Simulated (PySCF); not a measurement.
What B97-D and PBE0 cost for C5H8F2O

C5H8F2O (SMILES CC(F)(F)OC1CC1) has 16 atoms, and is taken here as neutral and with spin multiplicity 1. A TDDFT calculation at the PBE0/def2-SVPD level (233 basis functions) finished in 31 s in PySCF, on 1 thread of an Arm Neoverse V2. Every run below took under a minute.

Neighbour distances: C–F 1.37 to 1.38 Å, C–O 1.34 to 1.42 Å, C–C 1.49 to 1.51 Å, C–H 1.08 to 1.09 Å. TDDFT calculations with polarisability, computed with PySCF 2.14.0 (with in-house routines). Settings: density fitting. Each run used 1 thread of an Arm Neoverse V2.

Method  Basis                      Lowest singlet excitation (eV)  HOMO–LUMO gap (eV)  Wall time  Notes
B97-D   MINI (48 functions)        8.95                            8.71                5.9 s      6 singlets and 2 triplets
PBE0    def2-SVPD (233 functions)  7.90                            9.05                31 s       6 singlets and 2 triplets

No cost ratio is given, since the runs differ in settings.

Each time is the wall time of a single run on a host shared with other jobs, which makes it rough. The results hold for the settings shown, and need not be converged.
